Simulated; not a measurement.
# What HF and r²SCAN cost for CH2OSe

CH2OSe has 5 atoms, and is taken here as neutral and with spin multiplicity 1. A run at the r²SCAN-D4/def2-SVP level (70 basis functions) took 0.93 s, on 2 threads of an Arm Neoverse V1. Every run below took under ten seconds.

Neighbour distances: C–Se 1.65 Å, O–H 0.96 Å. No bond of normal length joins CSe and H2O, which come within 2.77 Å. Single points, computed with an electronic-structure code. Each one ran with 2 threads of an Arm Neoverse V1.

| Method | Basis | Energy (hartree) | Wall time | Notes |
| --- | --- | --- | --- | --- |
| r²SCAN-D4 | def2-SVP (70 functions) | −2515.52151 | 0.93 s | no search from other starts |
| HF | STO-3G (30 functions) | −2485.79064 | 0.10 s |  |

No cost ratio is given, since the runs differ in settings.

The r²SCAN-D4/def2-SVP run was launched with `dft run input.yaml --threads 2 --pin off --max-ram 4350MiB --events-out events.jsonl --progress --plain --runs-dir runs`.

Each time is the wall time of a single run on a host shared with other jobs, which makes it rough. The times of the program are those of a development build of December 2026. Unless noted, its times include a search for a lower state from other starts. Results belong to these settings; their convergence is not shown here.
